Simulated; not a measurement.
# C2H6CdO at 11 levels of theory: results, times and hardware

C2H6CdO (SMILES C[O][Cd][CH3]) has 10 atoms, and is taken here as neutral and with spin multiplicity 1. A run at the CCSD(T)/def2-TZVPP level (233 basis functions) took 3.5 min, on 4 threads of an Arm Neoverse V2. Every run below took under five minutes.

Neighbour distances: Cd–O 1.98 Å, Cd–C 2.09 Å, C–O 1.39 Å, C–H 1.09 to 1.10 Å. Single points, run with an electronic-structure code. Settings: core potential. Each one ran with 4 threads of an Arm Neoverse V2.

| Method | Basis | Energy (hartree) | Correlation energy (hartree) | HOMO–LUMO gap (eV) | Dipole (D) | Wall time | Notes |
| --- | --- | --- | --- | --- | --- | --- | --- |
| LDA | def2-TZVPP (233 functions) | −321.26372 | – | 3.93 | – | 1.1 s |  |
| revPBE-D4 | def2-TZVPP (233 functions) | −322.88035 | – | 3.97 | – | 1.6 s |  |
| B97M-V | def2-TZVPP (233 functions) | −322.82877 | – | 4.35 | – | 7.5 s |  |
| r²SCAN-D4 | def2-TZVPP (233 functions) | −322.82918 | – | 4.53 | 2.05 | 3.6 s | also forces |
| CAM-B3LYP-D4 | def2-TZVPP (233 functions) | −322.76063 | – | 8.50 | – | 2.7 s |  |
| HSE06-D4 | def2-TZVPP (233 functions) | −322.66333 | – | 5.46 | – | 2.4 s |  |
| PBE0-D4 | def2-TZVPP (233 functions) | −322.67318 | – | 6.23 | – | 2.1 s |  |
| PBE-QIDH | def2-TZVPP (233 functions) | −322.60220 | – | – | – | 3.9 s | 3 frozen orbitals |
| MP2 | def2-QZVPP (439 functions) | −322.45117 | −1.45099 | – | – | 14 s | 3 frozen orbitals |
| RPA@PBE | def2-TZVPP (233 functions) | −322.87068 | −1.93980 | – | – | 4.4 s | 3 frozen orbitals |
| CCSD(T) | def2-TZVPP (233 functions) | −322.35076 | −1.36188 | – | – | 3.5 min | 3 frozen orbitals |

With matching settings and hardware, PBE-QIDH/def2-TZVPP took about 3.7 times as long as LDA/def2-TZVPP, RPA@PBE/def2-TZVPP about 4.1 times and CCSD(T)/def2-TZVPP about 200 times. No ratio to LDA/def2-TZVPP is drawn for r²SCAN-D4/def2-TZVPP or MP2/def2-QZVPP, since the runs differ in settings.

The CCSD(T)/def2-TZVPP run was launched with `dft run in.yaml --threads 4 --pin off --events-out ev --progress --plain --max-ram 10444MiB`.

Times are wall-clock times, each measured once on a host shared with other jobs, which makes it rough. The program was a development build of December 2026, and later builds may differ in speed. Unless noted, its times include a search for a lower state from other starts. Results belong to these settings; their convergence is not shown here.
